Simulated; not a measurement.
# C3H10NS3V at 3 levels of theory: results, times and hardware

C3H10NS3V has 18 atoms, and is taken here as neutral and with spin multiplicity 3, which need not be its ground state. A run at the PBE0-D4/def2-TZVP level (340 basis functions) finished in 56 s, on 4 threads of an Intel Xeon 6975P-C (Granite Rapids).

Neighbour distances include: V–S 2.21 Å, V–N 1.59 Å, C–S 1.82 Å, N–H 1.02 Å. Single points, computed with an electronic-structure code. Settings: def2-TZVP (340 functions); unrestricted; no search from other starts. Hardware for each run: 4 threads of an Intel Xeon 6975P-C (Granite Rapids).

| Method | Energy (hartree) | Wall time | Notes |
| --- | --- | --- | --- |
| PBE-D4 | −2312.87695 | 20 s | started from an earlier run |
| r²SCAN-D4 | −2313.60708 | 46 s | started from an earlier run |
| PBE0-D4 | −2312.96222 | 56 s |  |

No ratio to PBE-D4 is drawn for r²SCAN-D4 or PBE0-D4, because of different settings or a start from an earlier run.

The PBE0-D4 run was launched with `dft run in.yaml --threads 4 --pin off --events-out ev --progress --plain --max-ram 4787MiB`.

Each time is the wall time of a single run on a shared host, where other jobs can slow it. The program was a development build of December 2026, and later builds may differ in speed. The results hold for the settings shown, and need not be converged.
